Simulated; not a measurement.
What LDA and CCSD(T) cost for Ga2N2H8

Ga2N2H8 has 12 atoms, and is taken here as neutral and with spin multiplicity 1. A run at the CCSD(T)/def2-TZVPP level (270 basis functions) needed 9.8 min, on 4 threads of an AMD EPYC.

Neighbour distances: Ga–Ga 2.94 Å, Ga–N 2.02 Å, Ga–H 1.57 Å, N–H 1.01 Å. Single points, run with an electronic-structure code. Hardware for each run: 4 threads of an AMD EPYC.

Method      Basis                       Energy (hartree)  Correlation energy (hartree)  HOMO–LUMO gap (eV)  Dipole (D)  Wall time  Notes
LDA         def2-TZVPP (270 functions)  −3957.14795       –                             5.53                –           4.4 s
revPBE-D4   def2-TZVPP (270 functions)  −3963.86037       –                             5.70                –           6.0 s
B97M-V      def2-TZVPP (270 functions)  −3963.40998       –                             6.19                –           18 s
r²SCAN-D4   def2-TZVPP (270 functions)  −3964.07934       –                             6.38                0.02        12 s       also forces
HSE06-D4    def2-TZVPP (270 functions)  −3963.51770       –                             6.94                –           10 s
PBE0-D4     def2-TZVPP (270 functions)  −3963.52621       –                             7.70                –           9.6 s
r²SCANh-D4  def2-TZVPP (270 functions)  −3964.05233       –                             7.10                –           13 s
PBE-QIDH    def2-TZVPP (270 functions)  −3962.83843       –                             –                   –           15 s       20 frozen orbitals
MP2         def2-TZVP (206 functions)   −3961.08643       −0.90369                      –                   –           19 s       20 frozen orbitals; also forces
RPA@PBE     def2-TZVPP (270 functions)  −3961.59431       −1.49220                      –                   –           15 s       20 frozen orbitals
CCSD(T)     def2-TZVPP (270 functions)  −3961.17748       −0.99066                      –                   –           9.8 min    20 frozen orbitals

With matching settings and hardware, PBE-QIDH/def2-TZVPP took about 3.3 times as long as LDA/def2-TZVPP, RPA@PBE/def2-TZVPP about 3.3 times and CCSD(T)/def2-TZVPP about 130 times. No ratio to LDA/def2-TZVPP is drawn for r²SCAN-D4/def2-TZVPP or MP2/def2-TZVP, since the runs differ in settings.

The CCSD(T)/def2-TZVPP run was launched with:
    dft run in.yaml --threads 4 --pin off --events-out ev --progress --plain --max-ram 11315MiB

Each time is the wall time of a single run on a host shared with other jobs, which makes it rough. The program was a development build of December 2026, and later builds may differ in speed. Unless noted, its times include a search for a lower state from other starts. Results belong to these settings; their convergence is not shown here.
